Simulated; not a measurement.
# C4H3BBrCl at 2 levels of theory: results, times and hardware

C4H3BBrCl (SMILES ClC1=CBC=C1Br) has 10 atoms, and is taken here as neutral and with spin multiplicity 1. A run at the r²SCAN-D4/def2-SVP level (135 basis functions) needed 3.3 s, on 2 threads of an Intel Xeon Platinum 8259CL (Cascade Lake). Every run below took under ten seconds.

Neighbour distances include: C–Br 1.88 Å, C–Cl 1.70 Å, C–C 1.34 to 1.50 Å, B–C 1.56 to 1.57 Å. Single points, computed with an electronic-structure code. Hardware for each run: 2 threads of an Intel Xeon Platinum 8259CL (Cascade Lake).
- r²SCAN-D4 (def2-SVP, 135 functions; no search from other starts): 3.3 s; energy −3212.64542 hartree, HOMO–LUMO gap 1.88 eV
- HF (STO-3G, 55 functions): 0.58 s; energy −3174.91991 hartree

No ratio is drawn from the two times, since the runs differ in settings.

The r²SCAN-D4/def2-SVP run was launched with `dft run input.yaml --threads 2 --pin off --max-ram 5220MiB --events-out events.jsonl --progress --plain --runs-dir runs`.

Times are wall-clock times, each measured once on a shared host, where other jobs can slow it. The times of the program are those of a development build of December 2026. Unless noted, its times include a search for a lower state from other starts. The results hold for the settings shown, and need not be converged.
